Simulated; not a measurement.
# Hg10Te9F2 at 5 levels of theory: results, times and hardware

Hg10Te9F2 has 21 atoms, and is taken here as neutral and with spin multiplicity 1. A run at the MP2/def2-SVP level (582 basis functions) needed 14 s, on one NVIDIA H100 GPU and 4 threads of an AMD EPYC 7R13 (Zen 3), building on an earlier run.

Neighbour distances: Hg–Hg 3.26 Å, Hg–Te 2.67 to 3.24 Å, Hg–F 2.10 to 2.16 Å. Single points, run with an electronic-structure code. Settings: no search from other starts; core potential; started from an earlier run. Hardware for each run: one NVIDIA H100 GPU and 4 threads of an AMD EPYC 7R13 (Zen 3).

| Method | Basis | Energy (hartree) | Correlation energy (hartree) | HOMO–LUMO gap (eV) | Dipole (D) | Wall time | Notes |
| --- | --- | --- | --- | --- | --- | --- | --- |
| PBE-D4 | def2-TZVP (942 functions) | −4147.86144 | – | 1.60 | 1.66 | 13 s | density fitting; also forces |
| r²SCAN-D4 | def2-TZVP (942 functions) | −4149.23951 | – | 1.87 | – | 14 s | density fitting |
| PBE0-D4 | def2-TZVP (942 functions) | −4147.60551 | – | 3.17 | – | 23 s | density fitting |
| r²SCANh-D4 | def2-TZVP (942 functions) | −4148.89021 | – | 2.46 | – | 12 s | density fitting |
| MP2 | def2-SVP (582 functions) | −4132.69120 | −5.30546 | – | – | 14 s | 38 frozen orbitals |

No ratio to PBE-D4/def2-TZVP is drawn for the higher levels, since the runs differ in settings.

The MP2/def2-SVP run was launched with `dft run in.yaml --threads 4 --pin off --events-out ev --progress --plain --max-ram 46080MiB --backend cuda --devices 0, --max-vram 37GiB`.

Each time is the wall time of a single run on a shared host, where other jobs can slow it. Other jobs may have used the GPU too. The times of the program are those of a development build of December 2026. The results hold for the settings shown, and need not be converged.
